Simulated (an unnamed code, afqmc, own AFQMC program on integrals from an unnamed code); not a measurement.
# What PBE and CCSD(T) cost for C2H6GeN

C2H6GeN has 10 atoms, and is taken here as neutral and with spin multiplicity 2. A run at the CCSD(T)/def2-QZVPP level (440 basis functions) took 48 s in the unnamed code, on one NVIDIA H100 GPU and 2 threads of an AMD EPYC 7R13 (Zen 3).

Neighbour distances include: Ge–N 1.86 Å, C–N 1.31 Å, C–C 1.41 Å, Ge–H 1.53 to 1.54 Å. Single points, run with the unnamed code. Settings: unrestricted.

| Method | Basis | Energy (hartree) | Correlation energy (hartree) | Wall time | Hardware | Notes |
| --- | --- | --- | --- | --- | --- | --- |
| PBE | def2-TZVP (177 functions) | −2211.05630 | – | 4.2 s | 1 × NVIDIA H100 + 1 thread, AMD EPYC 7R13 (Zen 3) |  |
| r²SCAN | def2-TZVP (177 functions) | −2211.46392 | – | 4.7 s | 1 × NVIDIA H100 + 1 thread, AMD EPYC 7R13 (Zen 3) |  |
| B3LYP | def2-TZVP (177 functions) | −2211.60418 | – | 4.1 s | 1 × NVIDIA H100 + 1 thread, AMD EPYC 7R13 (Zen 3) |  |
| PBE0 | def2-TZVP (177 functions) | −2211.12343 | – | 5.5 s | 1 × NVIDIA H100 + 1 thread, AMD EPYC 7R13 (Zen 3) |  |
| ωB97M-V | def2-TZVP (177 functions) | −2211.36247 | – | 8.0 s | 1 × NVIDIA H100 + 1 thread, AMD EPYC 7R13 (Zen 3) |  |
| B2PLYP | def2-TZVP (177 functions) | −2211.01069 | – | 4.7 s | 1 × NVIDIA H100 + 1 thread, AMD EPYC 7R13 (Zen 3) | 17 frozen orbitals |
| CCSD(T) | def2-TZVPP (225 functions) | −2209.73406 | −0.68833 | 11 s | 1 × NVIDIA H100 + 2 threads, AMD EPYC 7R13 (Zen 3) | 17 frozen orbitals |
| CCSD(T) | def2-QZVPP (440 functions) | −2209.81944 | −0.72541 | 48 s | 1 × NVIDIA H100 + 2 threads, AMD EPYC 7R13 (Zen 3) | 17 frozen orbitals |

No ratio to PBE/def2-TZVP is drawn for the higher levels, because of different hardware or settings or searches for a lower state. ⟨S²⟩ of the unrestricted determinant reaches 0.96, against 0.75 for a pure spin state.

The geometry is the same as above. Single point, run with afqmc (an in-house AFQMC program). Settings: def2-SVP (104 functions); unrestricted; 23 correlated electrons; integrals made beforehand. AFQMC/HF (phaseless, with the HF trial state; statistical error 0.87 millihartree) result: energy −2209.19824 hartree.

The CCSD(T)/def2-QZVPP run was launched with `dft run in.yaml --threads 2 --pin off --events-out ev --progress --plain --max-ram 34560MiB --backend cuda --devices 0, --max-vram 37GiB`.

Each time is the wall time of a single run on a host shared with other jobs, which makes it rough. Other jobs may have used the GPU too. The times of the unnamed code are those of a development build of December 2026. Unless noted, its times include a search for a lower state from other starts. Results belong to these settings; their convergence is not shown here.
